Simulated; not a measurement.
# Na3Pb: results and run times by method

Na3Pb has 4 atoms, and is taken here with a charge of +1 and with spin multiplicity 3, which need not be its ground state. A run at the PBE0-D4/def2-TZVP level (146 basis functions) finished in 3.6 s, on 4 threads of an AMD EPYC 9R45 (Zen 5).

Neighbour distances: Na–Pb 3.06 to 3.12 Å, Na–Na 3.49 to 3.50 Å. Single points, computed with an electronic-structure code. Settings: def2-TZVP (146 functions); unrestricted; no search from other starts; core potential. Each run used 4 threads of an AMD EPYC 9R45 (Zen 5).

| Method | Energy (hartree) | Wall time | Notes |
| --- | --- | --- | --- |
| PBE-D4 | −679.29599 | 1.1 s | started from an earlier run |
| r²SCAN-D4 | −679.61209 | 4.2 s | started from an earlier run |
| PBE0-D4 | −679.30915 | 3.6 s |  |

No ratio to PBE-D4 is drawn for r²SCAN-D4 or PBE0-D4, because of different settings or a start from an earlier run.

The PBE0-D4 run was launched with `dft run in.yaml --threads 4 --pin off --events-out ev --progress --plain --max-ram 3916MiB`.

Times are wall-clock times, each measured once on a host shared with other jobs, which makes it rough. The times of the program are those of a development build of December 2026. The results hold for the settings shown, and need not be converged.
